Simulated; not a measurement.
# What HF and r²SCAN cost for Al2BNF

Al2BNF (SMILES [B][N]1[Al][Al]1[F]) has 5 atoms, and is taken here as neutral and with spin multiplicity 2. A run at the r²SCAN-D4/def2-SVP level (78 basis functions) finished in 9.9 s, on 1 thread of an Arm Neoverse N1.

Neighbour distances: Al–Al 2.57 Å, Al–F 1.68 Å, Al–N 1.89 to 1.98 Å, B–N 1.30 Å. Single points, run with an electronic-structure code. Settings: unrestricted. Each run used 1 thread of an Arm Neoverse N1.

| Method | Basis | Energy (hartree) | Wall time | Notes |
| --- | --- | --- | --- | --- |
| r²SCAN-D4 | def2-SVP (78 functions) | −663.88056 | 9.9 s | no search from other starts |
| HF | STO-3G (33 functions) | −654.09868 | 1.6 s |  |

No ratio is drawn from the two times, since the runs differ in settings. ⟨S²⟩ of the unrestricted determinant reaches 0.99, against 0.75 for a pure spin state.

The r²SCAN-D4/def2-SVP run was launched with `dft run input.yaml --threads 1 --pin off --max-ram 2610MiB --events-out events.jsonl --progress --plain --runs-dir runs`.

Times are wall-clock times, each measured once on a shared host, where other jobs can slow it. The program was a development build of December 2026, and later builds may differ in speed. Unless noted, its times include a search for a lower state from other starts. The results hold for the settings shown, and need not be converged.
